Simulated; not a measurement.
# How long does CCSD(T) take for K2Se?

K2Se has 3 atoms, and is taken here with a charge of −1 and with spin multiplicity 2. A run at the CCSD(T)/def2-TZVPD level (129 basis functions) took 38 s, on 4 threads of an Intel Xeon at 2.5 GHz, building on an earlier run. Every run below took under a minute.

Neighbour distances: K–Se 2.87 Å. Single points, computed with an electronic-structure code. Settings: def2-TZVPD (129 functions); unrestricted. Each one ran with 4 threads of an Intel Xeon at 2.5 GHz.

| Method | Energy (hartree) | Correlation energy (hartree) | Wall time | Notes |
| --- | --- | --- | --- | --- |
| PBE-D4 | −3600.69544 | – | 3.8 s | no search from other starts; started from an earlier run |
| r²SCAN-D4 | −3601.40407 | – | 9.1 s | no search from other starts; started from an earlier run |
| PBE0-D4 | −3600.86256 | – | 40 s |  |
| CCSD(T) | −3598.87633 | −0.65461 | 38 s | 19 frozen orbitals; no search from other starts; started from an earlier run |

No ratio to PBE-D4 is drawn for r²SCAN-D4, PBE0-D4 or CCSD(T), because of different settings or a start from an earlier run. The highest filled level lies above zero in at least one run, where the extra charge is then held only by the finite basis. The T1 diagnostic reaches 0.063, so coupled cluster is less dependable here than usual.

The CCSD(T) run was launched with `dft run in.yaml --threads 4 --pin off --events-out ev --progress --plain --max-ram 3916MiB`.

Each time is the wall time of a single run on a host shared with other jobs, which makes it rough. The program was a development build of December 2026, and later builds may differ in speed. Unless noted, its times include a search for a lower state from other starts. The results hold for the settings shown, and need not be converged.
